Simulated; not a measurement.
# CdHOF: results and run times by method

CdHOF has 4 atoms, and is taken here as neutral and with spin multiplicity 1. A run at the CCSD(T)/def2-TZVPP level (132 basis functions) finished in 2.4 min, on 4 threads of an Arm Neoverse V1.

Neighbour distances: Cd–F 1.90 Å, Cd–O 1.71 Å. No bond of normal length joins CdOF and H, which come within 1.26 Å. The geometry need not be a minimum. Single points with forces, computed with an electronic-structure code. Settings: def2-TZVPP (132 functions); core potential. Each run used 4 threads of an Arm Neoverse V1.

| Method | Energy (hartree) | Correlation energy (hartree) | HOMO–LUMO gap (eV) | Dipole (D) | Wall time | Notes |
| --- | --- | --- | --- | --- | --- | --- |
| PBE-D4 | −343.21024 | – | – | 3.72 | 1.1 s |  |
| r²SCAN-D4 | −343.35371 | – | – | 4.10 | 2.0 s |  |
| B3LYP-D4 | −343.43005 | – | – | 4.22 | 1.3 s |  |
| PBE0-D4 | −343.18726 | – | 3.54 | 4.41 | 1.2 s |  |
| ωB97M-V | −343.26062 | – | – | 4.62 | 4.2 s |  |
| CCSD(T) | −342.89238 | −1.22944 | – | – | 2.4 min | 2 frozen orbitals |

At the same numerical settings on the same kind of machine, r²SCAN-D4 took about 1.7 times as long as PBE-D4, ωB97M-V about 3.7 times and CCSD(T) about 120 times.

The CCSD(T) run was launched with `dft run in.yaml --threads 4 --pin off --events-out ev --progress --plain --max-ram 5222MiB`.

Times are wall-clock times, each measured once on a shared host, where other jobs can slow it. The program was a development build of December 2026, and later builds may differ in speed. Unless noted, its times include a search for a lower state from other starts. Results belong to these settings; their convergence is not shown here.
